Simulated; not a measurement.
# Timings for Mo2P2: PBE, RPA@PBE and more

Mo2P2 has 4 atoms, and is taken here as neutral and with spin multiplicity 5, which need not be its ground state. A run at the RPA@PBE/def2-TZVP level (154 basis functions) needed 7.0 s, on 4 threads of an Arm Neoverse V2, building on an earlier run.

Neighbour distances: Mo–Mo 2.29 Å, Mo–P 2.35 Å. Single points, run with an electronic-structure code. Settings: def2-TZVP (154 functions); unrestricted; no search from other starts; core potential; started from an earlier run. Each run used 4 threads of an Arm Neoverse V2.

| Method | Energy (hartree) | Correlation energy (hartree) | Wall time | Notes |
| --- | --- | --- | --- | --- |
| PBE-D4 | −818.86887 | – | 3.6 s |  |
| B97M-V | −818.91329 | – | 21 s |  |
| r²SCAN-D4 | −819.12047 | – | 11 s |  |
| PBE0-D4 | −818.80750 | – | 14 s |  |
| ωB97M-V | −818.81935 | – | 97 s |  |
| ωB97X-V | −818.82784 | – | 70 s |  |
| PBE-QIDH | −818.40332 | – | 18 s | 10 frozen orbitals |
| MP2 | −817.52074 | −1.03253 | 4.3 s | 10 frozen orbitals |
| RPA@PBE | −818.01223 | −1.67194 | 7.0 s | 10 frozen orbitals |

No ratio to PBE-D4 is drawn for the higher levels, because of a start from an earlier run. ⟨S²⟩ of the unrestricted determinant reaches 7.74, against 6.00 for a pure spin state.

The RPA@PBE run was launched with `dft run in.yaml --threads 4 --pin off --events-out ev --progress --plain --max-ram 3916MiB`.

Times are wall-clock times, each measured once on a host shared with other jobs, which makes it rough. The times of the program are those of a development build of December 2026. The results hold for the settings shown, and need not be converged.
